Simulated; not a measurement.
# C2H6GaIn at 2 levels of theory: results, times and hardware

C2H6GaIn has 10 atoms, and is taken here with a charge of +1 and with spin multiplicity 2. A run at the r²SCAN50-D4/def2-TZVPD level (238 basis functions) took 88 s, on 2 threads of an Arm Neoverse V1.

Neighbour distances include: In–C 2.15 Å, Ga–C 1.96 Å, C–C 1.34 Å, In–H 1.72 to 1.73 Å. Single points, computed with an electronic-structure code. Each run used 2 threads of an Arm Neoverse V1.
- r²SCAN50-D4 (def2-TZVPD, 238 functions; unrestricted; core potential): 88 s; energy −2194.31652 hartree
- RPA@r²SCAN (STO-3G, 61 functions; 29 frozen orbitals; restricted open-shell; scalar-relativistic): 44 s; energy −7773.19203 hartree, correlation energy −0.50609 hartree

No ratio is drawn from the two times, since the runs differ in settings.

The r²SCAN50-D4/def2-TZVPD run was launched with `dft run in.yaml --threads 2 --pin off --events-out ev --progress --plain --max-ram 4352MiB`.

Each time is the wall time of a single run on a shared host, where other jobs can slow it. The program was a development build of December 2026, and later builds may differ in speed. Unless noted, its times include a search for a lower state from other starts. The results hold for the settings shown, and need not be converged.
